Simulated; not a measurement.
# GaSiH4Br at 2 levels of theory: results, times and hardware

GaSiH4Br (SMILES [SiH2+][GaH2-][Br]) has 7 atoms, and is taken here as neutral and with spin multiplicity 1. A run at the r²SCAN-D4/def2-SVP level (102 basis functions) took 1.3 s, on 2 threads of an Intel Xeon 6975P-C (Granite Rapids).

Neighbour distances: Ga–Br 2.34 Å, Ga–Si 2.48 Å, Ga–H 1.56 Å, Si–H 1.48 Å. Single points, computed with an electronic-structure code. Each run used 2 threads of an Intel Xeon 6975P-C (Granite Rapids).

| Method | Basis | Energy (hartree) | HOMO–LUMO gap (eV) | Wall time | Notes |
| --- | --- | --- | --- | --- | --- |
| r²SCAN-D4 | def2-SVP (102 functions) | −4790.20601 | 2.87 | 1.3 s | no search from other starts |
| HF | STO-3G (49 functions) | −4733.47948 | – | 0.22 s |  |

No ratio is drawn from the two times, since the runs differ in settings.

The r²SCAN-D4/def2-SVP run was launched with `dft run input.yaml --threads 2 --pin off --max-ram 4350MiB --events-out events.jsonl --progress --plain --runs-dir runs`.

Times are wall-clock times, each measured once on a shared host, where other jobs can slow it. The program was a development build of December 2026, and later builds may differ in speed. Unless noted, its times include a search for a lower state from other starts. The results hold for the settings shown, and need not be converged.
